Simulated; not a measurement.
# C6H2O2S at 2 levels of theory: results, times and hardware

C6H2O2S (SMILES C#CC1=CC(=O)OC1=S) has 11 atoms, and is taken here as neutral and with spin multiplicity 3, which need not be its ground state. A run at the CCSD(T)/def2-SVP level (140 basis functions) took 2.2 min, on 4 threads of an Arm Neoverse V2. Every run below took under five minutes.

Neighbour distances: C–S 1.71 Å, C–O 1.20 to 1.47 Å, C–C 1.22 to 1.43 Å, C–H 1.07 to 1.09 Å. Single points, run with an electronic-structure code. Settings: unrestricted. Each one ran with 4 threads of an Arm Neoverse V2.

| Method | Basis | Energy (hartree) | Correlation energy (hartree) | Wall time | Notes |
| --- | --- | --- | --- | --- | --- |
| MP2 | def2-TZVPP (318 functions) | −777.12188 | −1.45588 | 63 s | 13 frozen orbitals |
| CCSD(T) | def2-SVP (140 functions) | −776.37290 | −1.28360 | 2.2 min | 13 frozen orbitals |

No ratio is drawn from the two times, since the runs differ in settings. ⟨S²⟩ of the unrestricted determinant reaches 2.39, against 2.00 for a pure spin state.

The CCSD(T)/def2-SVP run was launched with `dft run input.yaml --threads 4 --pin off --max-ram 7830MiB --events-out events.jsonl --progress --plain --runs-dir runs`.

Each time is the wall time of a single run on a shared host, where other jobs can slow it. The times of the program are those of a development build of December 2026. Unless noted, its times include a search for a lower state from other starts. The results hold for the settings shown, and need not be converged.
